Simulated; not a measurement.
# CH11NOSi: results and run times by method

CH11NOSi has 15 atoms, and is taken here as neutral and with spin multiplicity 1. A run at the CCSD(T)/def2-TZVPP level (289 basis functions) finished in 99 s, on 8 threads of an Arm Neoverse V2. Every run below took under five minutes.

Neighbour distances include: Si–C 1.86 Å, Si–H 1.49 Å, O–H 0.96 to 0.98 Å, N–H 1.01 Å. No bond of normal length joins CH6Si, NH3 and H2O, which come within 1.89 Å. The geometry need not be a minimum. Single points, computed with an electronic-structure code. Each run used 8 threads of an Arm Neoverse V2.

| Method | Basis | Energy (hartree) | Correlation energy (hartree) | HOMO–LUMO gap (eV) | Wall time | Notes |
| --- | --- | --- | --- | --- | --- | --- |
| BLYP-D4 | def2-TZVPP (289 functions) | −464.23125 | – | – | 1.0 s |  |
| PBE-D4 | def2-TZVPP (289 functions) | −463.92395 | – | – | 0.90 s |  |
| B97M-V | def2-TZVPP (289 functions) | −464.18291 | – | – | 3.8 s |  |
| r²SCAN-D4 | def2-TZVPP (289 functions) | −464.16430 | – | – | 1.9 s |  |
| HF | STO-3G (35 functions) | −456.93264 | – | – | 0.10 s |  |
| B3LYP-D4 | def2-TZVPP (289 functions) | −464.34250 | – | – | 1.2 s |  |
| PBE0-D4 | def2-TZVPP (289 functions) | −463.97046 | – | 8.57 | 1.4 s |  |
| ωB97M-V | def2-TZVPP (289 functions) | −464.17003 | – | – | 3.6 s |  |
| PBE-QIDH | def2-TZVPP (289 functions) | −463.86111 | – | – | 2.5 s | 8 frozen orbitals |
| MP2 | def2-QZVPP (571 functions) | −463.51242 | −0.88225 | – | 12 s | 8 frozen orbitals |
| RPA@PBE | def2-TZVPP (289 functions) | −463.96563 | −1.40004 | – | 4.0 s | 8 frozen orbitals |
| CCSD(T) | def2-TZVPP (289 functions) | −463.51934 | −0.90703 | – | 99 s | 8 frozen orbitals |

On like hardware and at like settings, PBE-QIDH/def2-TZVPP took about 2.5 times as long as BLYP-D4/def2-TZVPP, RPA@PBE/def2-TZVPP about 4.0 times and CCSD(T)/def2-TZVPP about 99 times. No ratio to BLYP-D4/def2-TZVPP is drawn for MP2/def2-QZVPP, since the runs differ in settings.

The CCSD(T)/def2-TZVPP run was launched with `dft run in.yaml --threads 8 --pin off --events-out ev --progress --plain --max-ram 19148MiB`.

Times are wall-clock times, each measured once on a shared host, where other jobs can slow it. The times of the program are those of a development build of December 2026. Unless noted, its times include a search for a lower state from other starts. Results belong to these settings; their convergence is not shown here.
